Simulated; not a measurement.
# Timings for B4N4: PBE, PBE0 and more

B4N4 has 8 atoms, and is taken here with a charge of −1 and with spin multiplicity 2. A run at the PBE0-D4/def2-TZVPD level (296 basis functions) took 9.5 s, on 4 threads of an Arm Neoverse V2. Every run below took under ten seconds.

Neighbour distances: B–N 1.34 Å. Single points, computed with an electronic-structure code. Settings: def2-TZVPD (296 functions); unrestricted; no search from other starts. Each run used 4 threads of an Arm Neoverse V2.

| Method | Energy (hartree) | Wall time | Notes |
| --- | --- | --- | --- |
| PBE-D4 | −318.31115 | 5.5 s | started from an earlier run |
| HF | −316.80396 | 6.0 s | started from an earlier run |
| PBE0-D4 | −318.31306 | 9.5 s |  |

No ratio to PBE-D4 is drawn for PBE0-D4, since the runs differ in settings. The highest filled level lies above zero in at least one run, where the extra charge is then held only by the finite basis.

The PBE0-D4 run was launched with `dft run in.yaml --threads 4 --pin off --events-out ev --progress --plain --max-ram 4787MiB`.

Times are wall-clock times, each measured once on a host shared with other jobs, which makes it rough. The times of the program are those of a development build of December 2026. Results belong to these settings; their convergence is not shown here.
